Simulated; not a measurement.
# BSnGeH2F: results and run times by method

BSnGeH2F (SMILES F.[BH]1[Ge]#[Sn]1) has 6 atoms, and is taken here as neutral and with spin multiplicity 1. A run at the r²SCAN-D4/def2-SVP level (96 basis functions) needed 6.9 s, on 1 thread of an AMD EPYC (Zen 3). Every run below took under ten seconds.

Neighbour distances include: Sn–Ge 2.49 Å, B–Sn 2.63 Å, B–Ge 1.87 Å, F–H 0.98 Å. No bond of normal length joins BSnGeH and HF, which come within 1.85 Å. Single points, computed with an electronic-structure code. Each one ran with 1 thread of an AMD EPYC (Zen 3).

| Method | Basis | Energy (hartree) | HOMO–LUMO gap (eV) | Wall time | Notes |
| --- | --- | --- | --- | --- | --- |
| r²SCAN-D4 | def2-SVP (96 functions) | −2416.79175 | 1.56 | 6.9 s | no search from other starts; core potential |
| HF | STO-3G (57 functions) | −8138.43299 | – | 2.7 s |  |

No cost ratio is given, since the runs differ in settings.

The r²SCAN-D4/def2-SVP run was launched with `dft run input.yaml --threads 1 --pin off --max-ram 2610MiB --events-out events.jsonl --progress --plain --runs-dir runs`.

Times are wall-clock times, each measured once on a host shared with other jobs, which makes it rough. The program was a development build of December 2026, and later builds may differ in speed. Unless noted, its times include a search for a lower state from other starts. Results belong to these settings; their convergence is not shown here.
